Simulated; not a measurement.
# What HF and r²SCAN cost for C6H7O2P

C6H7O2P (SMILES C=Cc1pcoc1OC) has 16 atoms, and is taken here as neutral and with spin multiplicity 1. A run at the r²SCAN-D4/def2-SVP level (165 basis functions) needed 2.8 s, on 4 threads of an Arm Neoverse V1. Every run below took under ten seconds.

Neighbour distances: C–P 1.70 to 1.78 Å, C–O 1.33 to 1.41 Å, C–C 1.33 to 1.45 Å, C–H 1.07 to 1.09 Å. Single points, run with an electronic-structure code. Each one ran with 4 threads of an Arm Neoverse V1.

| Method | Basis | Energy (hartree) | Wall time | Notes |
| --- | --- | --- | --- | --- |
| r²SCAN-D4 | def2-SVP (165 functions) | −723.96690 | 2.8 s | no search from other starts |
| HF | STO-3G (56 functions) | −713.04318 | 0.28 s |  |

No cost ratio is given, since the runs differ in settings.

The r²SCAN-D4/def2-SVP run was launched with `dft run input.yaml --threads 4 --pin off --max-ram 7830MiB --events-out events.jsonl --progress --plain --runs-dir runs`.

Times are wall-clock times, each measured once on a shared host, where other jobs can slow it. The program was a development build of December 2026, and later builds may differ in speed. Unless noted, its times include a search for a lower state from other starts. The results hold for the settings shown, and need not be converged.
